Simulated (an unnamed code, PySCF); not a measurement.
# C4H6F3P at 4 levels of theory: results, times and hardware

C4H6F3P (SMILES CC=PCC(F)(F)F) has 14 atoms, and is taken here as neutral and with spin multiplicity 1. A run at the CCSD(T)/def2-SVP level (146 basis functions) needed 47 s in the unnamed code, on 4 threads of an Arm Neoverse V1.

Neighbour distances: C–P 1.69 to 1.89 Å, C–F 1.35 to 1.36 Å, C–C 1.50 to 1.52 Å, C–H 1.11 Å. Single points, run with the unnamed code. Hardware for each run: 4 threads of an Arm Neoverse V1.
- MP2 (def2-TZVPP, 343 functions; 12 frozen orbitals): 12 s; energy −795.76028 hartree, correlation energy −1.55714 hartree
- CCSD(T) (def2-SVP, 146 functions; 12 frozen orbitals): 47 s; energy −794.84810 hartree, correlation energy −1.31002 hartree

No cost ratio is given, since the runs differ in settings.

Another geometry was used too. Neighbour distances: C–P 1.67 to 1.89 Å, C–F 1.34 to 1.35 Å, C–C 1.49 to 1.51 Å, C–H 1.08 to 1.09 Å. NMR calculation with field gradients, run with PySCF 2.14.0 (with in-house routines). Settings: pcSseg-1 (173 functions); density fitting; PBE0. Result: mean C shielding 82.0 ppm, mean H shielding 27.94 ppm, HOMO–LUMO gap 5.71 eV.

Neighbour distances: C–P 1.67 to 1.89 Å, C–F 1.34 to 1.35 Å, C–C 1.49 to 1.51 Å, C–H 1.08 to 1.09 Å. Single point, computed with the unnamed code. Settings: def2-SVP (146 functions); no search from other starts. r²SCAN-D4 took 2.1 s on 4 threads of an Arm Neoverse V1. Result: energy −796.21330 hartree.

The CCSD(T)/def2-SVP run was launched with `dft run input.yaml --threads 4 --pin off --max-ram 7830MiB --events-out events.jsonl --progress --plain --runs-dir runs`.

Times are wall-clock times, each measured once on a host shared with other jobs, which makes it rough. The unnamed code was a development build of December 2026, and later builds may differ in speed. Unless noted, its times include a search for a lower state from other starts. The results hold for the settings shown, and need not be converged.
